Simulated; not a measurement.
# P3Se: results and run times by method

P3Se has 4 atoms, and is taken here with a charge of −1 and with spin multiplicity 1. A run at the PBE0-D4/def2-TZVPD level (186 basis functions) finished in 2.7 s, on 4 threads of an Arm Neoverse V2, building on an earlier run.

Neighbour distances: P–Se 2.35 Å, P–P 2.20 to 2.23 Å. Single points, run with an electronic-structure code. Settings: no search from other starts. Hardware for each run: 4 threads of an Arm Neoverse V2.

| Method | Basis | Energy (hartree) | HOMO–LUMO gap (eV) | Wall time | Notes |
| --- | --- | --- | --- | --- | --- |
| PBE-D4 | def2-TZVPD (186 functions) | −3424.92451 | 1.22 | 1.6 s | started from an earlier run |
| r²SCAN-D4 | def2-TZVPD (186 functions) | −3425.64366 | 1.41 | 3.6 s | started from an earlier run |
| PBE0-D4 | def2-TZVPD (186 functions) | −3425.06934 | 2.78 | 2.7 s | started from an earlier run |
| B2GP-PLYP | STO-3G (45 functions) | −3386.19348 | – | 2.5 s | 24 frozen orbitals; also forces |

No ratio to PBE-D4/def2-TZVPD is drawn for r²SCAN-D4/def2-TZVPD, PBE0-D4/def2-TZVPD or B2GP-PLYP/STO-3G, because of different settings or a start from an earlier run. The highest filled level lies above zero in at least one run, where the extra charge is then held only by the finite basis.

The PBE0-D4/def2-TZVPD run was launched with `dft run in.yaml --threads 4 --pin off --events-out ev --progress --plain --max-ram 3916MiB`.

Each time is the wall time of a single run on a host shared with other jobs, which makes it rough. The times of the program are those of a development build of December 2026. Results belong to these settings; their convergence is not shown here.
